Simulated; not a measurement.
# How long does r²SCAN take for C4H6MgO2?

C4H6MgO2 has 13 atoms, and is taken here as neutral and with spin multiplicity 1. A run at the r²SCAN-D4/def2-SVP level (132 basis functions) took 1.2 s, on 2 threads of an AMD EPYC 9R45 (Zen 5). Every run below took under ten seconds.

Neighbour distances include: Mg–O 1.89 Å, Mg–C 2.11 to 2.24 Å, C–O 1.26 to 1.48 Å, C–C 1.35 Å. Single points, run with an electronic-structure code. Each one ran with 2 threads of an AMD EPYC 9R45 (Zen 5).
- r²SCAN-D4 (def2-SVP, 132 functions; no search from other starts): 1.2 s; energy −505.83566 hartree, HOMO–LUMO gap 1.41 eV
- HF (STO-3G, 45 functions): 0.18 s; energy −497.68794 hartree

No ratio is drawn from the two times, since the runs differ in settings.

The r²SCAN-D4/def2-SVP run was launched with `dft run input.yaml --threads 2 --pin off --max-ram 6090MiB --events-out events.jsonl --progress --plain --runs-dir runs`.

Times are wall-clock times, each measured once on a shared host, where other jobs can slow it. The times of the program are those of a development build of December 2026. Unless noted, its times include a search for a lower state from other starts. Results belong to these settings; their convergence is not shown here.
